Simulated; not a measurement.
# How long does CCSD(T) take for C3H7FSSi?

C3H7FSSi (SMILES CC(=S)C[SiH2]F) has 13 atoms, and is taken here as neutral and with spin multiplicity 3, which need not be its ground state. A run at the CCSD(T)/def2-SVP level (127 basis functions) finished in 1.8 min, on 2 threads of an Intel Xeon at 2.7 GHz.

Neighbour distances include: Si–F 1.63 Å, C–S 1.73 Å, Si–C 1.89 Å, C–C 1.50 Å. Single points, run with an electronic-structure code. Settings: unrestricted. Each run used 2 threads of an Intel Xeon at 2.7 GHz.

| Method | Basis | Energy (hartree) | Correlation energy (hartree) | Wall time | Notes |
| --- | --- | --- | --- | --- | --- |
| MP2 | def2-TZVPP (306 functions) | −904.70937 | −1.00613 | 55 s | 14 frozen orbitals |
| CCSD(T) | def2-SVP (127 functions) | −904.08418 | −0.88202 | 1.8 min | 14 frozen orbitals |

No ratio is drawn from the two times, since the runs differ in settings.

The CCSD(T)/def2-SVP run was launched with `dft run input.yaml --threads 2 --pin off --max-ram 4350MiB --events-out events.jsonl --progress --plain --runs-dir runs`.

Times are wall-clock times, each measured once on a shared host, where other jobs can slow it. The program was a development build of December 2026, and later builds may differ in speed. Unless noted, its times include a search for a lower state from other starts. The results hold for the settings shown, and need not be converged.
